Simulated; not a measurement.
The cost of calculations on Al3H9O9

Al3H9O9 has 21 atoms, and is taken here as neutral and with spin multiplicity 3, which need not be its ground state. A run at the PBE0-D4/def2-TZVP level (444 basis functions) needed 6.5 s, on one NVIDIA H100 GPU and 2 threads of an AMD EPYC 7R13 (Zen 3).

Neighbour distances: Al–Al 2.76 Å, Al–O 1.71 to 1.95 Å, O–H 0.96 to 0.97 Å. Single points, computed with an electronic-structure code. Settings: def2-TZVP (444 functions); unrestricted; no search from other starts; density fitting. Hardware for each run: one NVIDIA H100 GPU and 2 threads of an AMD EPYC 7R13 (Zen 3).

Method   Energy (hartree)  Wall time  Notes
PBE-D4   −1409.41217       8.0 s      started from an earlier run
PBE0-D4  −1409.43261       6.5 s

No cost ratio is given, since the runs differ in settings.

The PBE0-D4 run was launched with:
    dft run in.yaml --threads 2 --pin off --events-out ev --progress --plain --max-ram 22528MiB --backend cuda --devices 0, --max-vram 18GiB

Times are wall-clock times, each measured once on a shared host, where other jobs can slow it. Other jobs may have used the GPU too. The times of the program are those of a development build of December 2026. Results belong to these settings; their convergence is not shown here.
